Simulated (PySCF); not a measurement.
# How long does PBE0 take for C6H6F2O2?

C6H6F2O2 (SMILES O=C1C=CC(OC(F)F)C1) has 16 atoms, and is taken here as neutral and with spin multiplicity 1. An NMR calculation at the PBE0/pcSseg-1 level (200 basis functions) took 31 s in PySCF, on 1 thread of an Arm Neoverse V1.

Neighbour distances: C–F 1.34 to 1.36 Å, C–O 1.20 to 1.43 Å, C–C 1.33 to 1.53 Å, C–H 1.07 to 1.11 Å. NMR calculations, computed with PySCF 2.14.0 (with in-house routines). Settings: pcSseg-1 (200 functions); density fitting. Each run used 1 thread of an Arm Neoverse V1.
- CAM-B3LYP: 40 s; mean C shielding 54.0 ppm, mean H shielding 26.65 ppm, HOMO–LUMO gap 8.30 eV
- PBE0 (also field gradients): 31 s; mean C shielding 58.1 ppm, mean H shielding 26.54 ppm, HOMO–LUMO gap 5.68 eV

No ratio is drawn from the two times, since the runs differ in settings.

Each time is the wall time of a single run on a shared host, where other jobs can slow it. Results belong to these settings; their convergence is not shown here.
